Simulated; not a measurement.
Timings for Mo3H3Se9: PBE, PBE-QIDH and more

Mo3H3Se9 has 15 atoms, and is taken here with a charge of +1 and with spin multiplicity 1. A run at the PBE-QIDH/def2-TZVP level (570 basis functions) took 11 s, on one NVIDIA H100 GPU and 2 threads of an AMD EPYC 7R13 (Zen 3), building on an earlier run.

Neighbour distances: Mo–Mo 2.70 to 3.03 Å, Mo–Se 2.29 to 2.70 Å, Se–Se 2.38 Å, Se–H 1.49 to 1.50 Å. Single points, run with an electronic-structure code. Settings: def2-TZVP (570 functions); no search from other starts; density fitting; core potential. Each one ran with one NVIDIA H100 GPU and 2 threads of an AMD EPYC 7R13 (Zen 3).

Method     Energy (hartree)  HOMO–LUMO gap (eV)  Wall time  Notes
PBE-D4     −21817.71945      0.88                4.0 s      started from an earlier run
r²SCAN-D4  −21820.80792      0.99                6.0 s      started from an earlier run
HF         −21802.92946      6.66                8.5 s      started from an earlier run
B3LYP-D4   −21821.16123      1.89                8.5 s      started from an earlier run
PBE0-D4    −21818.18848      2.16                6.0 s
PBE-QIDH   −21815.10192      –                   11 s       81 frozen orbitals; started from an earlier run

No ratio to PBE-D4 is drawn for the higher levels, because of different settings or a start from an earlier run.

The PBE-QIDH run was launched with:
    dft run in.yaml --threads 2 --pin off --events-out ev --progress --plain --max-ram 32768MiB --backend cuda --devices 0, --max-vram 18GiB

Times are wall-clock times, each measured once on a shared host, where other jobs can slow it. Other jobs may have used the GPU too. The program was a development build of December 2026, and later builds may differ in speed. Results belong to these settings; their convergence is not shown here.
